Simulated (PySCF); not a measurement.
# The cost of calculations on C9H10O2S

C9H10O2S (SMILES CCOC(=O)c1ccc(S)cc1) has 22 atoms, and is taken here as neutral and with spin multiplicity 1. An NMR calculation at the B3LYP/pcSseg-1 level (261 basis functions) finished in 2.4 min in PySCF, on 1 thread of an Intel Xeon Platinum 8375C (Ice Lake). Every run below took under five minutes.

Neighbour distances include: C–S 1.76 Å, C–O 1.21 to 1.43 Å, C–C 1.38 to 1.52 Å, S–H 1.33 Å. NMR calculations, run with PySCF 2.14.0 (with in-house routines). Settings: pcSseg-1 (261 functions); density fitting. Each run used 1 thread of an Intel Xeon Platinum 8375C (Ice Lake).
- PBE: 3.8 min; mean C shielding 65.9 ppm, mean H shielding 26.85 ppm, HOMO–LUMO gap 3.47 eV
- B3LYP: 2.4 min; mean C shielding 62.4 ppm, mean H shielding 27.04 ppm, HOMO–LUMO gap 4.90 eV
- PBE0 (also fields on a grid): 3.0 min; mean C shielding 68.3 ppm, mean H shielding 26.85 ppm, HOMO–LUMO gap 5.28 eV

No ratio to PBE is drawn for B3LYP or PBE0, because of different settings or possibly different loads on the hosts. A busy host probably lengthened the runs of PBE, B3LYP and PBE0.

Times are wall-clock times, each measured once on a host shared with other jobs, which makes it rough. The results hold for the settings shown, and need not be converged.
